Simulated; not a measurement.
# What HF and r²SCAN cost for CH6O2Sn

CH6O2Sn has 10 atoms, and is taken here as neutral and with spin multiplicity 1. A run at the r²SCAN-D4/def2-SVP level (98 basis functions) needed 1.5 s, on 2 threads of an Arm Neoverse V2. Every run below took under ten seconds.

Neighbour distances include: Sn–O 2.55 Å, C–O 1.37 to 1.42 Å, Sn–H 1.83 to 1.84 Å, O–H 0.97 Å. Single points, run with an electronic-structure code. Each run used 2 threads of an Arm Neoverse V2.

| Method | Basis | Energy (hartree) | Wall time | Notes |
| --- | --- | --- | --- | --- |
| r²SCAN-D4 | def2-SVP (98 functions) | −406.25631 | 1.5 s | no search from other starts; core potential |
| HF | STO-3G (48 functions) | −6151.78207 | 0.30 s |  |

No ratio is drawn from the two times, since the runs differ in settings.

The r²SCAN-D4/def2-SVP run was launched with `dft run input.yaml --threads 2 --pin off --max-ram 4350MiB --events-out events.jsonl --progress --plain --runs-dir runs`.

Each time is the wall time of a single run on a host shared with other jobs, which makes it rough. The program was a development build of December 2026, and later builds may differ in speed. Unless noted, its times include a search for a lower state from other starts. The results hold for the settings shown, and need not be converged.
